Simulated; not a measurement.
# Si26C27: results and run times by method

The system is a supercell of composition Si26C27 with a charge of −1 per cell. A run at the HSE06 level (53 atoms, 1×1×1 shifted k mesh) needed 26 s, on one NVIDIA H100 GPU and 4 threads of an AMD EPYC 7R13 (Zen 3), building on an earlier run. Every run below took under a minute.

Cell: 53 atoms, edges of 9.291 Å, angles of 60°, 10.70 Å³ per atom. Single points with forces, computed with an electronic-structure code. Settings: spin-polarised; total moment held. Hardware for each run: one NVIDIA H100 GPU and 4 threads of an AMD EPYC 7R13 (Zen 3).

| Method | Basis | k mesh | Gap (eV) | Largest force (eV/Å) | Net moment (μB) | Wall time | Notes |
| --- | --- | --- | --- | --- | --- | --- | --- |
| PBE | PAW (an earlier set), 420 eV | 2×2×2 shifted | 0.10 | 0.006 | 1.00 | 8.1 s | started from an earlier run; also populations, field gradients and analysis of states |
| r²SCAN | PAW (an earlier set), 500 eV | 2×2×2 shifted | 0.54 | 0.208 | 1.00 | 3.9 s |  |
| HSE06 | PAW (an earlier set), 420 eV | 1×1×1 shifted | – | 0.440 | – | 26 s | started from an earlier run; also populations, field gradients and analysis of states |

No ratio to PBE is drawn for r²SCAN or HSE06, since the runs differ in settings. At one k point in this cell, the results of HSE06 may be off.

Each time is the wall time of a single run on a host shared with other jobs, which makes it rough. Other jobs may have used the GPU too. The times of the program are those of a development build of December 2026. With spin, its times can include a search for a lower state. Gaps lie between the cell's highest filled and lowest empty level on the k mesh. The 1×1×1 mesh is coarse, and a denser one would cost more. Results belong to these settings; their convergence is not shown here.
